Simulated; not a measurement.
# What PBE and RPA@PBE cost for Ag4H4

Ag4H4 has 8 atoms, and is taken here with a charge of +1 and with spin multiplicity 2. A run at the RPA@PBE/def2-TZVP level (184 basis functions) took 17 s, on 4 threads of an Intel Xeon at 2.5 GHz, building on an earlier run. Every run below took under a minute.

Neighbour distances: Ag–Ag 2.66 to 2.79 Å, Ag–H 1.70 to 1.91 Å. Single points, computed with an electronic-structure code. Settings: def2-TZVP (184 functions); unrestricted; no search from other starts; core potential; started from an earlier run. Hardware for each run: 4 threads of an Intel Xeon at 2.5 GHz.

| Method | Energy (hartree) | Correlation energy (hartree) | Wall time | Notes |
| --- | --- | --- | --- | --- |
| PBE-D4 | −590.17443 | – | 8.0 s | also forces |
| r²SCAN-D4 | −590.32656 | – | 13 s |  |
| HF | −586.52156 | – | 8.5 s |  |
| PBE0-D4 | −590.09641 | – | 13 s |  |
| r²SCANh-D4 | −590.25791 | – | 18 s |  |
| B2PLYP | −589.52017 | – | 17 s | no frozen orbitals |
| MP2 | −588.51843 | −1.99687 | 11 s | no frozen orbitals |
| RPA@PBE | −589.05893 | −2.63529 | 17 s | no frozen orbitals |

No ratio to PBE-D4 is drawn for the higher levels, since the runs differ in settings.

The RPA@PBE run was launched with `dft run in.yaml --threads 4 --pin off --events-out ev --progress --plain --max-ram 4787MiB`.

Each time is the wall time of a single run on a shared host, where other jobs can slow it. The times of the program are those of a development build of December 2026. Results belong to these settings; their convergence is not shown here.
